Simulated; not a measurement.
# The cost of calculations on C4H5BrN2

C4H5BrN2 (SMILES Nc1c[nH]cc1Br) has 12 atoms, and is taken here as neutral and with spin multiplicity 1. A run at the CCSD(T)/def2-SVP level (141 basis functions) took 68 s, on 2 threads of an Arm Neoverse V2.

Neighbour distances include: C–Br 1.89 Å, C–N 1.36 to 1.40 Å, C–C 1.38 to 1.43 Å, N–H 1.01 to 1.02 Å. Single points, run with an electronic-structure code. Each run used 2 threads of an Arm Neoverse V2.

| Method | Basis | Energy (hartree) | Correlation energy (hartree) | Wall time | Notes |
| --- | --- | --- | --- | --- | --- |
| MP2 | def2-TZVPP (304 functions) | −2837.09723 | −1.32925 | 17 s | 15 frozen orbitals |
| CCSD(T) | def2-SVP (141 functions) | −2836.31887 | −1.16138 | 68 s | 15 frozen orbitals |

No ratio is drawn from the two times, since the runs differ in settings.

Another geometry was used too. Neighbour distances include: C–Br 1.89 Å, C–N 1.35 to 1.39 Å, C–C 1.37 to 1.42 Å, N–H 1.01 Å. Single point, run with an electronic-structure code. Settings: def2-SVP (141 functions); no search from other starts. r²SCAN-D4 took 3.9 s on 2 threads of an Arm Neoverse V2. Result: energy −2838.41841 hartree, HOMO–LUMO gap 4.46 eV.

The CCSD(T)/def2-SVP run was launched with `dft run input.yaml --threads 2 --pin off --max-ram 5220MiB --events-out events.jsonl --progress --plain --runs-dir runs`.

Times are wall-clock times, each measured once on a host shared with other jobs, which makes it rough. The program was a development build of December 2026, and later builds may differ in speed. Unless noted, its times include a search for a lower state from other starts. The results hold for the settings shown, and need not be converged.
